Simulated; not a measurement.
C3H8O2SeSi at 3 levels of theory: results, times and hardware

C3H8O2SeSi (SMILES C[Si]1(O)OCC[Se]1) has 15 atoms, and is taken here as neutral and with spin multiplicity 1. A run at the CCSD(T)/def2-SVP level (160 basis functions) took 64 s, on 4 threads of an Arm Neoverse V1. Every run below took under five minutes.

Neighbour distances include: Si–Se 2.29 Å, C–Se 1.98 Å, Si–O 1.65 to 1.67 Å, Si–C 1.85 Å. Single points, computed with an electronic-structure code. Each run used 4 threads of an Arm Neoverse V1.

Method   Basis                       Energy (hartree)  Correlation energy (hartree)  Wall time  Notes
MP2      def2-TZVPP (357 functions)  −2958.40842       −1.37715                      16 s       19 frozen orbitals
CCSD(T)  def2-SVP (160 functions)    −2957.49862       −1.19906                      64 s       19 frozen orbitals

No cost ratio is given, since the runs differ in settings.

Another geometry was used too. Neighbour distances include: Si–Se 2.30 Å, C–Se 1.98 Å, Si–O 1.62 to 1.63 Å, Si–C 1.89 Å. Single point, run with an electronic-structure code. Settings: def2-SVP (160 functions); no search from other starts. r²SCAN-D4 took 2.5 s on 4 threads of an Arm Neoverse V1. Result: energy −2959.99413 hartree.

The CCSD(T)/def2-SVP run was launched with:
    dft run input.yaml --threads 4 --pin off --max-ram 7830MiB --events-out events.jsonl --progress --plain --runs-dir runs

Times are wall-clock times, each measured once on a host shared with other jobs, which makes it rough. The program was a development build of December 2026, and later builds may differ in speed. Unless noted, its times include a search for a lower state from other starts. The results hold for the settings shown, and need not be converged.
